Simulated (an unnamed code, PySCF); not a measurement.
# C5H9FS2 at 3 levels of theory: results, times and hardware

C5H9FS2 (SMILES CC1SCSC1CF) has 17 atoms, and is taken here as neutral and with spin multiplicity 1.

Neighbour distances: C–S 1.81 to 1.84 Å, C–F 1.37 Å, C–C 1.52 to 1.53 Å, C–H 1.09 Å. Single points, computed with the unnamed code. Hardware for each run: 4 threads of an Arm Neoverse V1.

| Method | Basis | Energy (hartree) | Wall time | Notes |
| --- | --- | --- | --- | --- |
| r²SCAN-D4 | def2-SVP (165 functions) | −1091.48845 | 2.9 s | no search from other starts |
| HF | STO-3G (57 functions) | −1076.69210 | 0.30 s |  |

No cost ratio is given, since the runs differ in settings.

Neighbour distances: C–S 1.81 to 1.84 Å, C–F 1.37 Å, C–C 1.52 to 1.53 Å, C–H 1.09 Å. NMR calculation, computed with PySCF 2.14.0 (with in-house routines). Settings: pcSseg-1 (195 functions); density fitting; PBE0. Result: mean C shielding 134.2 ppm, mean H shielding 28.30 ppm, HOMO–LUMO gap 6.47 eV.

The r²SCAN-D4/def2-SVP run was launched with `dft run input.yaml --threads 4 --pin off --max-ram 7830MiB --events-out events.jsonl --progress --plain --runs-dir runs`.

Each time is the wall time of a single run on a host shared with other jobs, which makes it rough. The times of the unnamed code are those of a development build of December 2026. Unless noted, its times include a search for a lower state from other starts. The results hold for the settings shown, and need not be converged.
